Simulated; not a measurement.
# Timings for CH8BSSi: HF and r²SCAN

CH8BSSi (SMILES C[SiH+][BH2-][SH2+]) has 12 atoms, and is taken here with a charge of +1 and with spin multiplicity 1. A run at the r²SCAN-D4/def2-SVP level (104 basis functions) needed 1.9 s, on 2 threads of an Intel Xeon Platinum 8175M (Skylake). Every run below took under ten seconds.

Neighbour distances include: B–S 2.02 Å, Si–C 1.89 Å, B–Si 1.97 Å, S–H 1.34 Å. Single points, computed with an electronic-structure code. Hardware for each run: 2 threads of an Intel Xeon Platinum 8175M (Skylake).

| Method | Basis | Energy (hartree) | Wall time | Notes |
| --- | --- | --- | --- | --- |
| r²SCAN-D4 | def2-SVP (104 functions) | −754.79559 | 1.9 s | no search from other starts |
| HF | STO-3G (36 functions) | −745.05155 | 0.24 s |  |

No cost ratio is given, since the runs differ in settings.

The r²SCAN-D4/def2-SVP run was launched with `dft run input.yaml --threads 2 --pin off --max-ram 4350MiB --events-out events.jsonl --progress --plain --runs-dir runs`.

Each time is the wall time of a single run on a host shared with other jobs, which makes it rough. The times of the program are those of a development build of December 2026. Unless noted, its times include a search for a lower state from other starts. The results hold for the settings shown, and need not be converged.
